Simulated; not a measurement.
# In3Ga2 at 3 levels of theory: results, times and hardware

In3Ga2 has 5 atoms, and is taken here with a charge of −1 and with spin multiplicity 1. A run at the PBE0-D4/def2-TZVPD level (276 basis functions) needed 14 s, on 4 threads of an Arm Neoverse V1.

Neighbour distances: In–In 2.91 Å, In–Ga 2.71 to 2.90 Å, Ga–Ga 2.45 Å. Single points, run with an electronic-structure code. Settings: def2-TZVPD (276 functions); no search from other starts; core potential. Hardware for each run: 4 threads of an Arm Neoverse V1.
- PBE-D4 (started from an earlier run): 6.0 s; energy −4419.74650 hartree, HOMO–LUMO gap 0.65 eV
- r²SCAN-D4 (started from an earlier run): 12 s; energy −4420.48243 hartree, HOMO–LUMO gap 0.84 eV
- PBE0-D4: 14 s; energy −4419.79034 hartree, HOMO–LUMO gap 1.73 eV

No ratio to PBE-D4 is drawn for r²SCAN-D4 or PBE0-D4, because of different settings or a start from an earlier run.

The PBE0-D4 run was launched with `dft run in.yaml --threads 4 --pin off --events-out ev --progress --plain --max-ram 4787MiB`.

Times are wall-clock times, each measured once on a host shared with other jobs, which makes it rough. The program was a development build of December 2026, and later builds may differ in speed. The results hold for the settings shown, and need not be converged.
